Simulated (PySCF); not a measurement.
# The cost of calculations on C2H6OSSi

C2H6OSSi (SMILES CC(=O)[SiH2]S) has 11 atoms, and is taken here as neutral and with spin multiplicity 1. An NMR calculation at the PBE0/pcSseg-1 level (129 basis functions) took 14 s in PySCF, on 1 thread of an Arm Neoverse N1. Every run below took under five minutes.

Neighbour distances include: Si–S 2.13 Å, Si–C 1.95 Å, C–O 1.21 Å, C–C 1.50 Å. NMR calculations, computed with PySCF 2.14.0 (with in-house routines). Settings: density fitting. Each run used 1 thread of an Arm Neoverse N1.
- KT3 (pcSseg-2, 278 functions): 67 s; mean C shielding 50.8 ppm, mean H shielding 28.09 ppm, HOMO–LUMO gap 3.54 eV
- PBE0 (pcSseg-1, 129 functions; continuum solvent, methanol): 14 s; mean C shielding 45.1 ppm, mean H shielding 27.75 ppm, HOMO–LUMO gap 6.03 eV

No ratio is drawn from the two times, since the runs differ in settings.

Times are wall-clock times, each measured once on a shared host, where other jobs can slow it. Results belong to these settings; their convergence is not shown here.
